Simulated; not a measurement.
# The cost of calculations on CH4AlSi

CH4AlSi (SMILES [CH3][Al+][SiH]) has 7 atoms, and is taken here with a charge of +1 and with spin multiplicity 1. A run at the CCSD(T)/def2-TZVP level (129 basis functions) took 4.8 s, on 2 threads of an Intel Xeon Platinum 8488C (Sapphire Rapids). Every run below took under ten seconds.

Neighbour distances: Al–Si 2.42 Å, Al–C 1.97 Å, Si–H 1.54 Å, C–H 1.10 Å. Single points, run with an electronic-structure code. Each run used 2 threads of an Intel Xeon Platinum 8488C (Sapphire Rapids).

| Method | Basis | Energy (hartree) | HOMO–LUMO gap (eV) | Wall time | Notes |
| --- | --- | --- | --- | --- | --- |
| r²SCAN-D4 | def2-SVP (70 functions) | −571.80803 | 1.40 | 0.72 s | no search from other starts |
| HF | STO-3G (27 functions) | −564.15827 | – | 0.10 s |  |

No cost ratio is given, since the runs differ in settings.

Another geometry was used too. Neighbour distances: Al–Si 2.55 Å, Al–C 1.92 Å, Si–H 1.53 Å, C–H 1.09 to 1.10 Å. Single point, computed with an electronic-structure code. Settings: def2-TZVP (129 functions). CCSD(T) (11 frozen orbitals) took 4.8 s on 2 threads of an Intel Xeon Platinum 8488C (Sapphire Rapids). Result: energy −571.14276 hartree, correlation energy −0.37174 hartree.

The CCSD(T)/def2-TZVP run was launched with `dft run input.yaml --threads 2 --pin off --max-ram 4350MiB --events-out events.jsonl --progress --plain --runs-dir runs`.

Each time is the wall time of a single run on a shared host, where other jobs can slow it. The times of the program are those of a development build of December 2026. Unless noted, its times include a search for a lower state from other starts. The results hold for the settings shown, and need not be converged.
